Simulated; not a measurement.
# How long does CCSD(T) take for C5H9Cl2F?

C5H9Cl2F (SMILES CC(C)C(F)(Cl)CCl) has 17 atoms, and is taken here as neutral and with spin multiplicity 1. A run at the CCSD(T)/def2-SVP level (165 basis functions) took 69 s, on 4 threads of an Arm Neoverse V1.

Neighbour distances: C–Cl 1.80 to 1.84 Å, C–F 1.37 Å, C–C 1.53 Å, C–H 1.10 to 1.11 Å. Single points, computed with an electronic-structure code. Each one ran with 4 threads of an Arm Neoverse V1.

| Method | Basis | Energy (hartree) | Correlation energy (hartree) | Wall time | Notes |
| --- | --- | --- | --- | --- | --- |
| MP2 | def2-TZVPP (396 functions) | −1214.65768 | −1.49989 | 15 s | 16 frozen orbitals |
| CCSD(T) | def2-SVP (165 functions) | −1213.79259 | −1.28709 | 69 s | 16 frozen orbitals |

No cost ratio is given, since the runs differ in settings.

Another geometry was used too. Neighbour distances: C–Cl 1.78 to 1.80 Å, C–F 1.37 Å, C–C 1.52 to 1.53 Å, C–H 1.09 to 1.10 Å. Single point, computed with an electronic-structure code. Settings: def2-SVP (165 functions); no search from other starts. r²SCAN-D4 took 2.7 s on 4 threads of an Arm Neoverse V1. Result: energy −1215.47945 hartree.

The CCSD(T)/def2-SVP run was launched with `dft run input.yaml --threads 4 --pin off --max-ram 7830MiB --events-out events.jsonl --progress --plain --runs-dir runs`.

Times are wall-clock times, each measured once on a shared host, where other jobs can slow it. The program was a development build of December 2026, and later builds may differ in speed. Unless noted, its times include a search for a lower state from other starts. Results belong to these settings; their convergence is not shown here.
